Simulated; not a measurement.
# How long does PBE0 take for Be10O10?

Be10O10 has 20 atoms, and is taken here as neutral and with spin multiplicity 1. A run at the PBE0-D4/def2-TZVP level (500 basis functions) needed 28 s, on 4 threads of an Arm Neoverse V2, building on an earlier run.

Neighbour distances: Be–O 1.42 to 1.43 Å. Single points, run with an electronic-structure code. Settings: def2-TZVP (500 functions); no search from other starts; started from an earlier run. Each run used 4 threads of an Arm Neoverse V2.

| Method | Energy (hartree) | HOMO–LUMO gap (eV) | Wall time | Notes |
| --- | --- | --- | --- | --- |
| PBE-D4 | −900.28420 | 5.30 | 12 s | also forces |
| r²SCAN-D4 | −900.93512 | 6.11 | 16 s |  |
| PBE0-D4 | −900.31561 | 7.48 | 28 s |  |

No ratio to PBE-D4 is drawn for r²SCAN-D4 or PBE0-D4, since the runs differ in settings.

The PBE0-D4 run was launched with `dft run in.yaml --threads 4 --pin off --events-out ev --progress --plain --max-ram 6963MiB`.

Each time is the wall time of a single run on a host shared with other jobs, which makes it rough. The times of the program are those of a development build of December 2026. Results belong to these settings; their convergence is not shown here.
